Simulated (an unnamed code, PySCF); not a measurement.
# Timings for C5H9FO2: CCSD(T) and more

C5H9FO2 (SMILES CCC(CF)C(=O)O) has 17 atoms, and is taken here as neutral and with spin multiplicity 1. A run at the CCSD(T)/def2-SVP level (157 basis functions) finished in 16 s in the unnamed code, on 4 threads of an Intel Xeon 6975P-C (Granite Rapids).

Neighbour distances include: C–F 1.37 Å, C–O 1.20 to 1.34 Å, C–C 1.51 to 1.54 Å, O–H 0.97 Å. TDDFT calculations with polarisability, run with PySCF 2.14.0 (with in-house routines). Settings: def2-SVPD (241 functions); density fitting. Hardware for each run: 1 thread of an Arm Neoverse V2.

| Method | Lowest singlet excitation (eV) | HOMO–LUMO gap (eV) | Notes |
| --- | --- | --- | --- |
| PW91 | 5.56 | 5.37 | 3 singlets and 2 triplets |
| PBE0 | 5.86 | 8.17 | 6 singlets and 2 triplets; also fields on a grid |

Another geometry was used too. Neighbour distances include: C–F 1.38 Å, C–O 1.21 to 1.35 Å, C–C 1.51 to 1.54 Å, O–H 0.97 Å. Single points, computed with the unnamed code. Each run used 4 threads of an Intel Xeon 6975P-C (Granite Rapids).

| Method | Basis | Energy (hartree) | Correlation energy (hartree) | Wall time | Notes |
| --- | --- | --- | --- | --- | --- |
| MP2 | def2-TZVPP (374 functions) | −445.50882 | −1.56103 | 6.6 s | 8 frozen orbitals |
| CCSD(T) | def2-SVP (157 functions) | −444.76923 | −1.34281 | 16 s | 8 frozen orbitals |

No ratio is drawn from the two times, since the runs differ in settings.

Another geometry was used too. Neighbour distances include: C–F 1.37 Å, C–O 1.20 to 1.33 Å, C–C 1.52 to 1.53 Å, O–H 0.97 Å. Single point, computed with the unnamed code. Settings: def2-SVP (157 functions); no search from other starts. r²SCAN-D4 took 1.1 s on 4 threads of an Intel Xeon 6975P-C (Granite Rapids). Result: energy −445.69129 hartree.

The CCSD(T)/def2-SVP run was launched with `dft run input.yaml --threads 4 --pin off --max-ram 7830MiB --events-out events.jsonl --progress --plain --runs-dir runs`.

Each time is the wall time of a single run on a shared host, where other jobs can slow it. The times of the unnamed code are those of a development build of December 2026. Unless noted, its times include a search for a lower state from other starts. Results belong to these settings; their convergence is not shown here.
